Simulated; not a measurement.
# What PBE and PBE0 cost for C12H10F2Hf

C12H10F2Hf has 25 atoms, and is taken here with a charge of +1 and with spin multiplicity 2. A run at the PBE0-D4/def2-SVP level (278 basis functions) took 2.2 min, on 4 threads of an Arm Neoverse V2. Every run below took under five minutes.

Neighbour distances: Hf–C 2.33 to 2.49 Å, C–F 1.34 to 1.35 Å, C–C 1.41 to 1.46 Å, C–H 1.09 Å. Single points, run with an electronic-structure code. Settings: def2-SVP (278 functions); unrestricted; no search from other starts; core potential. Each run used 4 threads of an Arm Neoverse V2.
- PBE-D4 (started from an earlier run): 40 s; energy −709.55528 hartree
- r²SCAN-D4 (started from an earlier run): 88 s; energy −709.95406 hartree
- PBE0-D4: 2.2 min; energy −709.55621 hartree

No ratio to PBE-D4 is drawn for r²SCAN-D4 or PBE0-D4, because of different settings or a start from an earlier run.

The PBE0-D4 run was launched with `dft run in.yaml --threads 4 --pin off --events-out ev --progress --plain --max-ram 6963MiB`.

Times are wall-clock times, each measured once on a host shared with other jobs, which makes it rough. The times of the program are those of a development build of December 2026. The results hold for the settings shown, and need not be converged.
